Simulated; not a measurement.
# How long does HSE06 take for RuSn7O16?

The system is a supercell of composition RuSn7O16 with a charge of −1 per cell. A run at the HSE06 level (24 atoms, 1×1×1 shifted k mesh) needed 86 s, on 8 threads of an Arm Neoverse V1, building on an earlier run. Every run below took under five minutes.

Cell: 24 atoms, edges of 6.827, 6.827 and 6.476 Å, angles of 90°, 12.58 Å³ per atom. Single points with forces, run with an electronic-structure code. Settings: a 1×1×1 shifted k mesh; spin-polarised; total moment held. Hardware for each run: 8 threads of an Arm Neoverse V1.
- LDA (plane waves to 420 eV with PAW (an earlier set)): 7.4 s; gap 0.27 eV, largest force 0.316 eV/Å, net moment 1.00 μB
- PBE (plane waves to 550 eV with PAW (an earlier set)): 7.2 s; gap 0.49 eV, largest force 0.019 eV/Å, net moment 1.00 μB
- r²SCAN (plane waves to 500 eV with PAW (an earlier set)): 12 s; gap 1.00 eV, largest force 0.543 eV/Å, net moment 1.00 μB
- HSE06 (plane waves to 420 eV with PAW (an earlier set); started from an earlier run; also populations, field gradients and analysis of states): 86 s; gap 2.32 eV, largest force 0.704 eV/Å, net moment 1.00 μB

No ratio to PBE is drawn for r²SCAN or HSE06, since the runs differ in settings. The gap is 2.05 eV wider with HSE06 than with LDA.

The HSE06 run was launched with `dft run input.yaml --threads 8 --pin off --max-ram 19783MiB --backend cpu --events-out ev --progress --plain --runs-dir out`.

Each time is the wall time of a single run on a host shared with other jobs, which makes it rough. The program was a development build of December 2026, and later builds may differ in speed. With spin, its times can include a search for a lower state. Gaps lie between the cell's highest filled and lowest empty level on the k mesh. The 1×1×1 mesh is coarse, and a denser one would cost more. The results hold for the settings shown, and need not be converged.
